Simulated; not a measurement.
# CH3AlFO2 at 2 levels of theory: results, times and hardware

CH3AlFO2 (SMILES [OH][Al][O]CF) has 8 atoms, and is taken here as neutral and with spin multiplicity 2. A run at the r²SCAN-D4/def2-SVP level (89 basis functions) needed 1.4 s, on 2 threads of an Intel Xeon 6975P-C (Granite Rapids).

Neighbour distances include: Al–O 1.65 to 1.68 Å, C–F 1.37 Å, C–O 1.36 Å, O–H 0.95 Å. Single points, run with an electronic-structure code. Settings: unrestricted. Hardware for each run: 2 threads of an Intel Xeon 6975P-C (Granite Rapids).

| Method | Basis | Energy (hartree) | Wall time | Notes |
| --- | --- | --- | --- | --- |
| r²SCAN-D4 | def2-SVP (89 functions) | −532.19853 | 1.4 s | no search from other starts |
| HF | STO-3G (32 functions) | −523.80681 | 0.22 s |  |

No ratio is drawn from the two times, since the runs differ in settings.

The r²SCAN-D4/def2-SVP run was launched with `dft run input.yaml --threads 2 --pin off --max-ram 4350MiB --events-out events.jsonl --progress --plain --runs-dir runs`.

Times are wall-clock times, each measured once on a shared host, where other jobs can slow it. The times of the program are those of a development build of December 2026. Unless noted, its times include a search for a lower state from other starts. The results hold for the settings shown, and need not be converged.
